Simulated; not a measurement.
# How long does PBE0 take for B3P2?

B3P2 has 5 atoms, and is taken here as neutral and with spin multiplicity 2. A run at the PBE0-D4/def2-TZVP level (167 basis functions) took 1.2 s, on 4 threads of an AMD EPYC 9R45 (Zen 5).

Neighbour distances: P–P 2.21 Å, B–P 1.81 to 2.36 Å, B–B 1.56 to 1.81 Å. Single points, run with an electronic-structure code. Settings: def2-TZVP (167 functions); unrestricted; no search from other starts. Hardware for each run: 4 threads of an AMD EPYC 9R45 (Zen 5).

| Method | Energy (hartree) | Wall time | Notes |
| --- | --- | --- | --- |
| PBE-D4 | −756.72020 | 0.80 s | started from an earlier run |
| r²SCAN-D4 | −757.03993 | 1.5 s | started from an earlier run |
| PBE0-D4 | −756.77689 | 1.2 s |  |

No ratio to PBE-D4 is drawn for r²SCAN-D4 or PBE0-D4, because of different settings or a start from an earlier run. ⟨S²⟩ of the unrestricted determinant reaches 0.90, against 0.75 for a pure spin state.

The PBE0-D4 run was launched with `dft run in.yaml --threads 4 --pin off --events-out ev --progress --plain --max-ram 4787MiB`.

Each time is the wall time of a single run on a host shared with other jobs, which makes it rough. The times of the program are those of a development build of December 2026. Results belong to these settings; their convergence is not shown here.
